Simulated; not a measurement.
Timings for CH4BGaSi: r²SCAN, CCSD(T) and more

CH4BGaSi has 8 atoms, and is taken here as neutral and with spin multiplicity 1. A run at the CCSD(T)/def2-SVP level (98 basis functions) took 2.1 s, on 2 threads of an AMD EPYC 9R45 (Zen 5).

Neighbour distances include: Ga–C 2.06 Å, Si–C 1.83 Å, B–C 1.36 Å, Si–H 1.49 to 1.51 Å. Single points, computed with an electronic-structure code. Hardware for each run: 2 threads of an AMD EPYC 9R45 (Zen 5).

Method   Basis                       Energy (hartree)  Correlation energy (hartree)  HOMO–LUMO gap (eV)  Dipole (D)  Wall time  Notes
PBE0     def2-TZVPD (207 functions)  −2279.22896       –                             4.66                1.15        2.5 s      also forces
MP2      def2-TZVPP (208 functions)  −2277.63781       −0.58315                      –                   –           1.9 s      16 frozen orbitals
CCSD(T)  def2-SVP (98 functions)     −2277.18796       −0.55788                      –                   –           2.1 s      16 frozen orbitals

No ratio to PBE0/def2-TZVPD is drawn for MP2/def2-TZVPP or CCSD(T)/def2-SVP, since the runs differ in settings.

Another geometry was used too. Neighbour distances include: Ga–C 2.17 Å, Si–C 1.86 Å, B–C 1.37 Å, Si–H 1.48 to 1.52 Å. Single point, run with an electronic-structure code. Settings: def2-SVP (98 functions); no search from other starts. r²SCAN-D4 took 0.52 s on 2 threads of an AMD EPYC 9R45 (Zen 5). Result: energy −2279.19061 hartree.

The CCSD(T)/def2-SVP run was launched with:
    dft run input.yaml --threads 2 --pin off --max-ram 4350MiB --events-out events.jsonl --progress --plain --runs-dir runs

Times are wall-clock times, each measured once on a shared host, where other jobs can slow it. The program was a development build of December 2026, and later builds may differ in speed. Unless noted, its times include a search for a lower state from other starts. The results hold for the settings shown, and need not be converged.
